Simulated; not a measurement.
What HF and r²SCAN cost for InGaBNH6

InGaBNH6 has 10 atoms, and is taken here as neutral and with spin multiplicity 1. A run at the r²SCAN-D4/def2-SVP level (116 basis functions) took 2.5 s, on 2 threads of an Arm Neoverse V1. Every run below took under ten seconds.

Neighbour distances include: In–N 2.33 Å, Ga–N 2.19 Å, Ga–B 2.14 Å, Ga–H 1.76 Å. Single points, run with an electronic-structure code. Hardware for each run: 2 threads of an Arm Neoverse V1.

Method     Basis                     Energy (hartree)  Wall time  Notes
r²SCAN-D4  def2-SVP (116 functions)  −2197.91027       2.5 s      no search from other starts; core potential
HF         STO-3G (61 functions)     −7665.29660       2.9 s

No ratio is drawn from the two times, since the runs differ in settings.

The r²SCAN-D4/def2-SVP run was launched with:
    dft run input.yaml --threads 2 --pin off --max-ram 4350MiB --events-out events.jsonl --progress --plain --runs-dir runs

Times are wall-clock times, each measured once on a shared host, where other jobs can slow it. The program was a development build of December 2026, and later builds may differ in speed. Unless noted, its times include a search for a lower state from other starts. The results hold for the settings shown, and need not be converged.
